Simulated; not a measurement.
# Timings for Li3S: PBE, CCSD(T) and more

Li3S has 4 atoms, and is taken here with a charge of +1 and with spin multiplicity 5, which need not be its ground state. A run at the CCSD(T)/def2-TZVPP level (99 basis functions) needed 8.0 s, on 2 threads of an Arm Neoverse V1, building on an earlier run. Every run below took under ten seconds.

No bond of normal length joins Li, Li, Li and S, which come within 3.14 Å. Single points, run with an electronic-structure code. Settings: unrestricted; no search from other starts; started from an earlier run. Hardware for each run: 2 threads of an Arm Neoverse V1.

| Method | Basis | Energy (hartree) | Correlation energy (hartree) | Wall time | Notes |
| --- | --- | --- | --- | --- | --- |
| BLYP-D4 | def2-TZVP (79 functions) | −420.46246 | – | 1.2 s |  |
| PBE-D4 | def2-TZVP (79 functions) | −420.21223 | – | 1.2 s |  |
| B97M-V | def2-TZVP (79 functions) | −420.39817 | – | 5.5 s |  |
| r²SCAN-D4 | def2-TZVP (79 functions) | −420.40752 | – | 2.9 s |  |
| HF | def2-TZVP (79 functions) | −419.68209 | – | 0.55 s |  |
| B3LYP-D4 | def2-TZVP (79 functions) | −420.50236 | – | 2.3 s |  |
| HSE06-D4 | def2-TZVP (79 functions) | −420.25062 | – | 1.9 s |  |
| LC-ωPBE | def2-TZVP (79 functions) | −420.29108 | – | 2.7 s |  |
| B2PLYP | def2-TZVP (79 functions) | −420.30341 | – | 1.9 s | 5 frozen orbitals |
| MP2 | def2-TZVP (79 functions) | −419.88857 | −0.20647 | 0.40 s | 5 frozen orbitals |
| RPA@PBE | def2-TZVP (79 functions) | −420.11666 | −0.45149 | 1.4 s | 5 frozen orbitals |
| CCSD(T) | def2-TZVPP (99 functions) | −419.93648 | −0.25185 | 8.0 s | 5 frozen orbitals |

No ratio to PBE-D4/def2-TZVP is drawn for the higher levels, because of different settings or a start from an earlier run.

The CCSD(T)/def2-TZVPP run was launched with `dft run in.yaml --threads 2 --pin off --events-out ev --progress --plain --max-ram 4352MiB`.

Each time is the wall time of a single run on a host shared with other jobs, which makes it rough. The program was a development build of December 2026, and later builds may differ in speed. Results belong to these settings; their convergence is not shown here.
